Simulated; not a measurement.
# How long does r²SCAN take for Cr3As2?

The system is a crystal of composition Cr3As2. A run at the r²SCAN level (5 atoms, 10×10×6 k mesh) needed 8.7 min, on 1 thread of an Arm Neoverse V1. Every run below took under ten minutes.

Cell: 5 atoms, space group P4mm, edges of 3.503, 3.503 and 6.245 Å, angles of 90°, 15.33 Å³ per atom. Single points with forces, stress and populations, computed with an electronic-structure code. Settings: a 10×10×6 k mesh; spin-polarised. Hardware for each run: 1 thread of an Arm Neoverse V1.

| Method | Basis | Gap (eV) | Pressure (GPa) | Largest force (eV/Å) | Net moment (μB) | Wall time | Notes |
| --- | --- | --- | --- | --- | --- | --- | --- |
| PBE | PAW, 420 eV | none | 0.0 | 0.008 | 1.54 | 6.7 min | also bands on a path, DOS, Bader charges and fields on a grid |
| r²SCAN | PAW, 500 eV | none | 1.8 | 0.847 | 2.24 | 8.7 min |  |

No ratio is drawn from the two times, since the runs differ in settings.

The r²SCAN run was launched with `dft run input.yaml --threads 1 --pin off --max-ram 2560MiB --backend cpu --events-out ev --progress --plain --runs-dir out`.

Times are wall-clock times, each measured once on a host shared with other jobs, which makes it rough. The times of the program are those of a development build of December 2026. With spin, its times can include a search for a lower state. Some runs may not have reached the lowest state. The results hold for the settings shown, and need not be converged.
